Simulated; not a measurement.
# C9H12: results and run times by method

C9H12 (SMILES C1=CCC(C2CC2)C=C1) has 21 atoms, and is taken here as neutral and with spin multiplicity 1. A run at the r²SCAN-D4/def2-SVP level (186 basis functions) finished in 4.8 s, on 4 threads of an Arm Neoverse V1. Every run below took under ten seconds.

Neighbour distances: C–C 1.33 to 1.54 Å, C–H 1.08 to 1.10 Å. Single points, computed with an electronic-structure code. Each one ran with 4 threads of an Arm Neoverse V1.

| Method | Basis | Energy (hartree) | Wall time | Notes |
| --- | --- | --- | --- | --- |
| r²SCAN-D4 | def2-SVP (186 functions) | −349.65036 | 4.8 s | no search from other starts |
| HF | STO-3G (57 functions) | −343.56319 | 0.54 s |  |

No cost ratio is given, since the runs differ in settings.

The r²SCAN-D4/def2-SVP run was launched with `dft run input.yaml --threads 4 --pin off --max-ram 8700MiB --events-out events.jsonl --progress --plain --runs-dir runs`.

Each time is the wall time of a single run on a shared host, where other jobs can slow it. The program was a development build of December 2026, and later builds may differ in speed. Unless noted, its times include a search for a lower state from other starts. The results hold for the settings shown, and need not be converged.
